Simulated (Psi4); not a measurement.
SiNH4O at 8 levels of theory: results, times and hardware

SiNH4O (SMILES [O]N[SiH3]) has 7 atoms, and is taken here as neutral and with spin multiplicity 2. A run at the MP3/def2-SVPD level (99 basis functions) took 25 s in Psi4, on 1 thread of an Intel Xeon Platinum 8259CL (Cascade Lake). Every run below took under five minutes.

Neighbour distances: Si–N 1.76 Å, N–O 1.28 Å, Si–H 1.46 Å, N–H 1.02 Å. Single points, run with Psi4 1.11. Settings: unrestricted.

Method   Basis                        Energy (hartree)  Correlation energy (hartree)  Dipole (D)  Wall time  Hardware                                               Notes
PBE      def2-SVPD (99 functions)     −421.32336        –                             2.81        28 s       1 thread, Intel Xeon Platinum 8488C (Sapphire Rapids)
TPSS     def2-SVPD (99 functions)     −421.66786        –                             2.83        79 s       1 thread, Intel Xeon Platinum 8488C (Sapphire Rapids)  also forces
HF       cc-pCVTZ (201 functions)     −421.19094        –                             2.48        4.2 s      1 thread, Intel Xeon Platinum 8488C (Sapphire Rapids)  DKH3; density fitting
PBE0     def2-SVP (66 functions)      −421.33478        –                             2.73        17 s       1 thread, Intel Xeon Platinum 8375C (Ice Lake)
ωB97M-V  def2-SVPD (99 functions)     −421.54249        –                             2.94        2.0 min    1 thread, Intel Xeon Platinum 8488C (Sapphire Rapids)
B2PLYP   def2-SVPD (99 functions)     −421.37159        –                             –           22 s       1 thread, Intel Xeon Platinum 8488C (Sapphire Rapids)  7 frozen orbitals; density fitting for correlation
MP2      may-cc-pVTZ (162 functions)  −421.73945        −0.54420                      –           6.6 s      1 thread, Intel Xeon Platinum 8259CL (Cascade Lake)    7 frozen orbitals; sfX2C; density fitting; density fitting for correlation
MP3      def2-SVPD (99 functions)     −420.80206        −0.47670                      –           25 s       1 thread, Intel Xeon Platinum 8259CL (Cascade Lake)    7 frozen orbitals

At the same numerical settings on the same kind of machine, ωB97M-V/def2-SVPD took about 4.3 times as long as PBE/def2-SVPD. No ratio to PBE/def2-SVPD is drawn for the other higher levels, since the runs differ in hardware or settings.

The MP3/def2-SVPD run was launched with:
    python job.py

Times are wall-clock times, each measured once on a host shared with other jobs, which makes it rough. Results belong to these settings; their convergence is not shown here.
